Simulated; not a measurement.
# The cost of calculations on Al4N4

Al4N4 has 8 atoms, and is taken here as neutral and with spin multiplicity 3, which need not be its ground state. A run at the PBE0-D4/def2-TZVP level (272 basis functions) took 58 s, on 4 threads of an Intel Xeon 6975P-C (Granite Rapids). Every run below took under a minute.

Neighbour distances: Al–N 1.95 to 2.39 Å, N–N 1.33 to 1.35 Å. Single points, run with an electronic-structure code. Settings: def2-TZVP (272 functions); unrestricted; no search from other starts. Hardware for each run: 4 threads of an Intel Xeon 6975P-C (Granite Rapids).

| Method | Energy (hartree) | Wall time | Notes |
| --- | --- | --- | --- |
| LDA | −1182.89425 | 2.8 s | started from an earlier run |
| PBE-D4 | −1188.02394 | 11 s | started from an earlier run |
| PBE0-D4 | −1188.06970 | 58 s |  |

No ratio to PBE-D4 is drawn for PBE0-D4, since the runs differ in settings.

The PBE0-D4 run was launched with `dft run in.yaml --threads 4 --pin off --events-out ev --progress --plain --max-ram 4787MiB`.

Each time is the wall time of a single run on a host shared with other jobs, which makes it rough. The times of the program are those of a development build of December 2026. The results hold for the settings shown, and need not be converged.
